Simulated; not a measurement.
# What PBE and PBE0 cost for SnH5F

SnH5F has 7 atoms, and is taken here as neutral and with spin multiplicity 1. A geometry optimisation at the PBE0-D4/def2-SVP level (65 basis functions) needed 30 s, on 1 thread of an Arm Neoverse V2.

Neighbour distances at the start: Sn–F 1.91 Å, Sn–H 1.71 Å, H–H 0.72 Å. No bond of normal length joins SnH3F and H2, which come within 2.12 Å. Geometry optimisation, run with an electronic-structure code. Settings: def2-SVP (65 functions); core potential. PBE0-D4 took 30 s on 1 thread of an Arm Neoverse V2. Result: energy −316.92672 hartree, dipole 3.08 D.

Neighbour distances at the start: Sn–F 1.92 Å, Sn–H 1.72 to 1.73 Å, H–H 0.72 Å. No bond of normal length joins SnH3F and H2, which come within 2.12 Å. Geometry optimisation, run with an electronic-structure code. Settings: def2-SVP (65 functions); core potential. PBE-D4 took 16 s on 1 thread of an Arm Neoverse V2. Result: energy −316.91077 hartree, dipole 2.89 D.

The PBE0-D4 run was launched with `dft run input.yaml --threads 1 --pin off --max-ram 2048MiB --backend cpu --events-out ev --progress --plain --runs-dir out`.

Times are wall-clock times, each measured once on a host shared with other jobs, which makes it rough. The times of the program are those of a development build of December 2026. Unless noted, its times include a search for a lower state from other starts. Results belong to these settings; their convergence is not shown here.
